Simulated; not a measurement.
# How long does r²SCAN take for Tl2GeF6?

The system is a crystal of composition Tl2GeF6. A relaxation of cell and atoms at the r²SCAN level (9 atoms, 6×6×6 k mesh) finished in 3.7 min, on 1 thread of an Arm Neoverse V1. Every run below took under five minutes.

Starting cell: 9 atoms, space group P-3m1, edges of 5.987, 5.987 and 5.067 Å, angles of 90°, 90° and 120°, 17.47 Å³ per atom. Relaxations of cell and atoms, run with an electronic-structure code. Settings: a 6×6×6 k mesh; no spin polarisation. Each one ran with 1 thread of an Arm Neoverse V1.

| Method | Basis | Relaxed volume (Å³/atom) | Gap (eV) | Wall time |
| --- | --- | --- | --- | --- |
| PBE | PAW, 420 eV | 17.54 | 4.91 | 47 s |
| r²SCAN | PAW, 500 eV | 15.85 | 5.33 | 3.7 min |

No cost ratio is given, since the runs differ in settings.

The r²SCAN run was launched with `dft run input.yaml --threads 1 --pin off --max-ram 2560MiB --backend cpu --events-out ev --progress --plain --runs-dir out`.

Each time is the wall time of a single run on a shared host, where other jobs can slow it. The program was a development build of December 2026, and later builds may differ in speed. Gaps are read on the k mesh, which can miss the band edges. Results belong to these settings; their convergence is not shown here.
